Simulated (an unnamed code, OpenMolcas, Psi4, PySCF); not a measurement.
# The cost of calculations on OF

OF (SMILES [O]F) has 2 atoms, and is taken here as neutral and with spin multiplicity 4, which need not be its ground state. A run at the CCSD(T)/aug-cc-pVTZ level (92 basis functions) took 16 s in the unnamed code, on 1 thread of an Arm Neoverse V1.

Neighbour distances: O–F 1.33 Å. Single points, run with the unnamed code. Settings: unrestricted.

| Method | Basis | Energy (hartree) | Correlation energy (hartree) | Wall time | Hardware | Notes |
| --- | --- | --- | --- | --- | --- | --- |
| PBE | aug-cc-pVTZ (92 functions) | −174.63439 | – | 2.9 s | 1 thread, Arm Neoverse V1 |  |
| revPBE | aug-cc-pVTZ (92 functions) | −174.74983 | – | 2.9 s | 1 thread, Arm Neoverse V1 |  |
| r²SCAN | aug-cc-pVTZ (92 functions) | −174.72693 | – | 5.7 s | 1 thread, Arm Neoverse V1 |  |
| HF | aug-cc-pVTZ (92 functions) | −174.06563 | – | 1.7 s | 1 thread, Arm Neoverse V1 |  |
| B3LYP | aug-cc-pVTZ (92 functions) | −174.79421 | – | 3.6 s | 1 thread, Arm Neoverse V1 |  |
| HSE06 | aug-cc-pVTZ (92 functions) | −174.61456 | – | 4.5 s | 1 thread, Arm Neoverse V1 |  |
| ωB97M-V | aug-cc-pVTZ (92 functions) | −174.74504 | – | 21 s | 1 thread, Arm Neoverse V1 |  |
| PBE-QIDH | aug-cc-pVTZ (92 functions) | −174.59208 | – | 5.1 s | 1 thread, Arm Neoverse V1 | 2 frozen orbitals |
| MP2 | aug-cc-pVTZ (92 functions) | −174.49051 | −0.42488 | 1.8 s | 1 thread, Arm Neoverse V1 | 2 frozen orbitals |
| RPA@PBE | aug-cc-pVTZ (92 functions) | −174.73513 | −0.72445 | 4.5 s | 1 thread, Arm Neoverse V1 | 2 frozen orbitals |
| CCSD(T) | aug-cc-pVTZ (92 functions) | −174.52714 | −0.46151 | 16 s | 1 thread, Arm Neoverse V1 | 2 frozen orbitals |
| CCSDT | STO-3G (10 functions) | −171.66293 | −0.05518 | 0.26 s | 1 thread, Intel Xeon 6975P-C (Granite Rapids) | 2 frozen orbitals |
| CCSDT(Q) | STO-3G (10 functions) | −171.66293 | −0.05518 | 0.20 s | 1 thread, Intel Xeon 6975P-C (Granite Rapids) | 2 frozen orbitals |
| CCSDTQ | STO-3G (10 functions) | −171.66293 | −0.05518 | 0.76 s | 1 thread, Intel Xeon 6975P-C (Granite Rapids) | 2 frozen orbitals |
| full CI | STO-3G (10 functions) | −171.66293 | – | 0.06 s | 1 thread, Intel Xeon 6975P-C (Granite Rapids) | 2 frozen orbitals |

No ratio to PBE/aug-cc-pVTZ is drawn for the higher levels, because of different hardware or settings or searches for a lower state. MP2/aug-cc-pVTZ gives 92 % of the correlation energy of CCSD(T)/aug-cc-pVTZ. The T1 diagnostic reaches 0.049, so coupled cluster is less dependable here than usual.

The geometry is the same as above. Single points, computed with Psi4 1.11. Settings: aug-cc-pVTZ (92 functions); unrestricted. Hardware for each run: 1 thread of an Intel Xeon at 2.5 GHz (Skylake/Cascade Lake).

| Method | Energy (hartree) | Correlation energy (hartree) | Dipole (D) | Notes |
| --- | --- | --- | --- | --- |
| PBE | −174.63439 | – | 0.21 |  |
| r²SCAN | −174.72694 | – | 0.37 | also forces |
| HF | −174.06563 | – | 1.40 |  |
| PBE0 | −174.62135 | – | 0.50 |  |
| B2PLYP | −174.69547 | – | – | 2 frozen orbitals; density fitting for correlation |
| MP2 | −174.49051 | −0.42488 | – | 2 frozen orbitals |
| MP3 | −174.49721 | −0.43158 | – | 2 frozen orbitals |
| CCSD(T) | −174.52714 | −0.46151 | – | 2 frozen orbitals |

MP2 gives 92 % of the correlation energy of CCSD(T). The T1 diagnostic reaches 0.059, so coupled cluster is less dependable here than usual.

The geometry is the same as above. Single points, run with PySCF 2.14.0. Settings: aug-cc-pVTZ (92 functions); unrestricted. Each one ran with 1 thread of an Arm Neoverse V2.

| Method | Energy (hartree) | Correlation energy (hartree) | Dipole (D) | Notes |
| --- | --- | --- | --- | --- |
| PBE | −174.63439 | – | 0.21 |  |
| r²SCAN | −174.72694 | – | 0.37 |  |
| B3LYP | −174.79421 | – | 0.43 |  |
| B2PLYP | −174.69545 | – | – | 2 frozen orbitals |
| CCSD(T) | −174.52714 | −0.46151 | – | 2 frozen orbitals |

The geometry is the same as above. Single points, run with OpenMolcas 26.06. Settings: aug-cc-pVTZ (92 functions). Each run used 1 thread of an Arm Neoverse V1.

| Method | Energy (hartree) | Dipole (D) | Notes |
| --- | --- | --- | --- |
| PBE | −174.63439 | 0.21 | unrestricted |
| r²SCAN | −174.72694 | 0.37 | unrestricted |
| HF | −174.06563 | 1.40 | unrestricted |
| B3LYP | −174.79421 | 0.43 | unrestricted |
| CCSD(T) | −174.52721 | – | 2 frozen orbitals; restricted open-shell |

The CCSD(T)/aug-cc-pVTZ (unnamed code) run was launched with `dft run molecule.yaml --threads 1 --pin off --max-ram 3480MiB --events-out events.jsonl --progress --plain --runs-dir runs`.

Times are wall-clock times, each measured once on a host shared with other jobs, which makes it rough. The unnamed code was a development build of December 2026, and later builds may differ in speed. Unless noted, its times include a search for a lower state from other starts. Results belong to these settings; their convergence is not shown here.
